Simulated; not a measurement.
# What PBE and CCSD(T) cost for CH6BSi

CH6BSi (SMILES CB[SiH2+]) has 9 atoms, and is taken here with a charge of +1 and with spin multiplicity 1. A run at the CCSD(T)/def2-TZVPP level (188 basis functions) took 26 s, on 2 threads of an Arm Neoverse V2. Every run below took under a minute.

Neighbour distances include: B–Si 2.00 Å, B–C 1.53 Å, Si–H 1.48 Å, C–H 1.09 to 1.11 Å. Single points, run with an electronic-structure code. Settings: def2-TZVPP (188 functions). Each one ran with 2 threads of an Arm Neoverse V2.
- PBE-D4: 1.6 s; energy −355.48581 hartree
- r²SCAN-D4: 3.5 s; energy −355.66562 hartree
- B3LYP-D4: 2.1 s; energy −355.78247 hartree
- PBE0-D4: 2.2 s; energy −355.53050 hartree, HOMO–LUMO gap 5.08 eV
- ωB97M-V: 7.0 s; energy −355.66942 hartree
- CCSD(T) (7 frozen orbitals): 26 s; energy −355.12805 hartree, correlation energy −0.43110 hartree

At the same numerical settings on the same kind of machine, r²SCAN-D4 took about 2.1 times as long as PBE-D4, ωB97M-V about 4.2 times and CCSD(T) about 15 times.

The CCSD(T) run was launched with `dft run in.yaml --threads 2 --pin off --events-out ev --progress --plain --max-ram 4352MiB`.

Times are wall-clock times, each measured once on a shared host, where other jobs can slow it. The times of the program are those of a development build of December 2026. Unless noted, its times include a search for a lower state from other starts. Results belong to these settings; their convergence is not shown here.
